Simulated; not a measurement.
# The cost of calculations on C2H5FSSi

C2H5FSSi (SMILES C[Si]1(F)CS1) has 10 atoms, and is taken here as neutral and with spin multiplicity 1. A run at the CCSD(T)/def2-TZVPP level (247 basis functions) needed 2.3 min, on 4 threads of an Arm Neoverse V1. Every run below took under five minutes.

Neighbour distances include: Si–S 2.07 Å, Si–F 1.59 Å, C–S 1.89 Å, Si–C 1.82 to 1.84 Å. Single points, run with an electronic-structure code. Hardware for each run: 4 threads of an Arm Neoverse V1.

| Method | Basis | Energy (hartree) | Correlation energy (hartree) | HOMO–LUMO gap (eV) | Dipole (D) | Wall time | Notes |
| --- | --- | --- | --- | --- | --- | --- | --- |
| PBE-D4 | def2-TZVPP (247 functions) | −866.41920 | – | 5.02 | 2.32 | 2.6 s | also forces |
| r²SCAN-D4 | def2-TZVPP (247 functions) | −866.79801 | – | 5.59 | 2.43 | 5.5 s | also forces |
| B3LYP-D4 | def2-TZVPP (247 functions) | −866.98789 | – | 6.68 | 2.40 | 4.9 s | also forces |
| PBE0-D4 | def2-TZVPP (247 functions) | −866.49101 | – | 7.21 | – | 3.2 s |  |
| ωB97X-V | def2-TZVPP (247 functions) | −866.77265 | – | 11.69 | – | 8.0 s |  |
| B2PLYP | def2-TZVPP (247 functions) | −866.56123 | – | – | – | 6.0 s | 13 frozen orbitals |
| MP2 | def2-QZVPP (461 functions) | −865.71345 | −0.95261 | – | – | 22 s | 13 frozen orbitals |
| CCSD(T) | def2-TZVPP (247 functions) | −865.69158 | −0.95932 | – | – | 2.3 min | 13 frozen orbitals |

With matching settings and hardware, r²SCAN-D4/def2-TZVPP took about 2.2 times as long as PBE-D4/def2-TZVPP, and B3LYP-D4/def2-TZVPP about 1.9 times. No ratio to PBE-D4/def2-TZVPP is drawn for the other higher levels, since the runs differ in settings.

The CCSD(T)/def2-TZVPP run was launched with `dft run in.yaml --threads 4 --pin off --events-out ev --progress --plain --max-ram 10444MiB`.

Times are wall-clock times, each measured once on a host shared with other jobs, which makes it rough. The times of the program are those of a development build of December 2026. Unless noted, its times include a search for a lower state from other starts. The results hold for the settings shown, and need not be converged.
